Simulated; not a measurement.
# What PBE and r²SCAN cost for HfB6

The system is a periodic cell of composition HfB6. A run at the r²SCAN level (7 atoms, 6×6×10 k mesh) took 20 s, on 1 thread of an Arm Neoverse V2. Every run below took under five minutes.

Starting cell: 7 atoms, edges of 4.676, 4.676 and 3.060 Å, angles of 90°, 9.56 Å³ per atom. Relaxation of cell and atoms, computed with an electronic-structure code. Settings: plane waves to 420 eV with PAW; a 4×4×5 k mesh; no spin polarisation. PBE took 67 s on 1 thread of an Arm Neoverse V2. Result: relaxed volume 12.27 Å³/atom, no gap.

Another cell: 7 atoms, space group P4/mmm, edges of 5.356, 5.356 and 2.976 Å, angles of 90°, 12.20 Å³ per atom. Single point with forces and stress, computed with an electronic-structure code. Settings: plane waves to 500 eV with PAW; a 6×6×10 k mesh; no spin polarisation. r²SCAN took 20 s on 1 thread of an Arm Neoverse V2. Result: no gap, pressure −1.4 GPa, largest force 0.078 eV/Å.

The r²SCAN run was launched with `dft run input.yaml --threads 1 --pin off --max-ram 2560MiB --backend cpu --events-out ev --progress --plain --runs-dir out`.

Each time is the wall time of a single run on a host shared with other jobs, which makes it rough. The times of the program are those of a development build of December 2026. The results hold for the settings shown, and need not be converged.
